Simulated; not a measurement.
# Timings for Si2H6TeO: BLYP, MP2 and more

Si2H6TeO (SMILES O[SiH]([SiH3])[TeH]) has 10 atoms, and is taken here as neutral and with spin multiplicity 1. A run at the MP2/def2-SVP level (106 basis functions) finished in 53 s, on 1 thread of an Intel Xeon at 2.5 GHz (Skylake/Cascade Lake). Every run below took under five minutes.

Neighbour distances include: Si–Te 2.50 Å, Si–Si 2.34 Å, Si–O 1.65 Å, Te–H 1.66 Å. Single points with forces, computed with an electronic-structure code. Settings: core potential. Each one ran with 1 thread of an Intel Xeon at 2.5 GHz (Skylake/Cascade Lake).
- BLYP (def2-TZVP, 191 functions): 88 s; energy −925.86893 hartree, HOMO–LUMO gap 4.01 eV, dipole 1.01 D
- HF (def2-SVP, 106 functions): 31 s; energy −923.02004 hartree, HOMO–LUMO gap 11.39 eV, dipole 1.28 D
- B3LYP (def2-SVP, 106 functions): 52 s; energy −925.76691 hartree, HOMO–LUMO gap 5.51 eV, dipole 1.16 D
- CAM-B3LYP (def2-SVP, 106 functions): 50 s; energy −925.60947 hartree, HOMO–LUMO gap 8.19 eV, dipole 1.21 D
- PBE0 (def2-SVP, 106 functions): 50 s; energy −925.32101 hartree, HOMO–LUMO gap 5.93 eV, dipole 1.21 D
- MP2 (def2-SVP, 106 functions; 15 frozen orbitals): 53 s; energy −923.52857 hartree, correlation energy −0.50853 hartree

No ratio to BLYP/def2-TZVP is drawn for the higher levels, since the runs differ in settings.

The MP2/def2-SVP run was launched with `dft run in.yaml --threads 1 --pin off --max-ram 2610MiB --events-out events.jsonl --progress --plain --runs-dir runs`.

Times are wall-clock times, each measured once on a host shared with other jobs, which makes it rough. The times of the program are those of a development build of December 2026. Unless noted, its times include a search for a lower state from other starts. The results hold for the settings shown, and need not be converged.
